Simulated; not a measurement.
# Timings for C4H10F3GeN: LDA, CCSD(T) and more

C4H10F3GeN (SMILES CC[N](CC)[Ge]([F])([F])[F]) has 19 atoms, and is taken here as neutral and with spin multiplicity 1. A run at the CCSD(T)/def2-TZVPP level (436 basis functions) needed 31 s, on one NVIDIA H100 GPU and 4 threads of an AMD EPYC 7R13 (Zen 3).

Neighbour distances include: Ge–F 1.71 to 1.72 Å, Ge–N 1.78 Å, C–N 1.45 to 1.46 Å, C–C 1.51 to 1.52 Å. Single points, computed with an electronic-structure code. Each one ran with one NVIDIA H100 GPU and 4 threads of an AMD EPYC 7R13 (Zen 3).

| Method | Basis | Energy (hartree) | Correlation energy (hartree) | HOMO–LUMO gap (eV) | Dipole (D) | Wall time | Notes |
| --- | --- | --- | --- | --- | --- | --- | --- |
| LDA | def2-TZVPP (436 functions) | −2583.09168 | – | 4.35 | – | 2.2 s |  |
| BLYP-D4 | def2-TZVPP (436 functions) | −2590.03785 | – | 4.48 | – | 3.0 s |  |
| B97M-V | def2-TZVPP (436 functions) | −2589.58665 | – | 5.27 | – | 3.5 s |  |
| r²SCAN-D4 | def2-TZVPP (436 functions) | −2589.83318 | – | 5.22 | 3.88 | 3.2 s | also forces |
| CAM-B3LYP-D4 | def2-TZVPP (436 functions) | −2590.04277 | – | 9.53 | – | 3.2 s |  |
| HSE06-D4 | def2-TZVPP (436 functions) | −2589.26865 | – | 6.32 | – | 3.3 s |  |
| PBE0-D4 | def2-TZVPP (436 functions) | −2589.29352 | – | 7.10 | – | 2.5 s |  |
| B2PLYP | def2-TZVPP (436 functions) | −2589.37049 | – | – | – | 3.7 s | 17 frozen orbitals |
| MP2 | def2-QZVPP (845 functions) | −2588.15063 | −2.29948 | – | – | 7.5 s | 17 frozen orbitals |
| RPA@PBE | def2-TZVPP (436 functions) | −2588.63491 | −2.97501 | – | – | 4.0 s | 17 frozen orbitals |
| CCSD(T) | def2-TZVPP (436 functions) | −2587.79991 | −2.01587 | – | – | 31 s | 17 frozen orbitals |

No ratio to LDA/def2-TZVPP is drawn for the higher levels, because of different settings or a GPU on a shared host.

The CCSD(T)/def2-TZVPP run was launched with `dft run in.yaml --threads 4 --pin off --events-out ev --progress --plain --max-ram 46080MiB --backend cuda --devices 0, --max-vram 37GiB`.

Times are wall-clock times, each measured once on a shared host, where other jobs can slow it. Other jobs may have used the GPU too. The program was a development build of December 2026, and later builds may differ in speed. Unless noted, its times include a search for a lower state from other starts. Results belong to these settings; their convergence is not shown here.
